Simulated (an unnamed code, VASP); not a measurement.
# How long does HSE06 take for B17N15?

The system is a supercell of composition B17N15 with a charge of +1 per cell. A run at the HSE06 level (32 atoms, 1×1×1 shifted k mesh) finished in 16 s in the unnamed code, on 8 threads of an Intel Xeon Platinum 8559C (Emerald Rapids), building on an earlier run.

Cell: 32 atoms, edges of 6.277 Å, angles of 109.5°, 5.95 Å³ per atom. Single points with forces, run with the unnamed code. Settings: a 1×1×1 shifted k mesh; spin-polarised; total moment held. Hardware for each run: 8 threads of an Intel Xeon Platinum 8559C (Emerald Rapids).
- PBE (plane waves to 550 eV with PAW (an earlier set)): 1.9 s; gap 0.80 eV, largest force 0.034 eV/Å, net moment 1.00 μB
- r²SCAN (plane waves to 500 eV with PAW (an earlier set)): 4.5 s; gap 1.21 eV, largest force 0.269 eV/Å, net moment 1.00 μB
- HSE06 (plane waves to 420 eV with PAW (an earlier set); started from an earlier run; also populations, field gradients and analysis of states): 16 s; gap 2.06 eV, largest force 0.661 eV/Å, net moment 1.00 μB

No ratio to PBE is drawn for r²SCAN or HSE06, since the runs differ in settings. At one k point in this cell, the results of HSE06 may be off.

The cell is the same as above. Single points with forces, stress and populations, computed with VASP 6.6.1. Settings: a 1×1×1 shifted k mesh; spin-polarised; total moment held.
- PBE (plane waves to 520 eV with PAW (B, N); symmetry off): largest force 0.035 eV/Å, net moment 1.00 μB
- r²SCAN (plane waves to 580 eV with PAW (B, N); also fields on a grid): largest force 0.290 eV/Å, net moment 1.00 μB
- HSE06 (plane waves to 520 eV with PAW (B, N); PRECFOCK = Fast; also field gradients): largest force 0.676 eV/Å, net moment 1.00 μB

The HSE06 (unnamed code) run was launched with `dft run input.yaml --threads 8 --pin off --max-ram 18841MiB --backend cpu --events-out ev --progress --plain --runs-dir out`.

Each time is the wall time of a single run on a shared host, where other jobs can slow it. The unnamed code was a development build of December 2026, and later builds may differ in speed. With spin, its times can include a search for a lower state. Gaps lie between the cell's highest filled and lowest empty level on the k mesh. The 1×1×1 mesh is coarse, and a denser one would cost more. The results hold for the settings shown, and need not be converged.
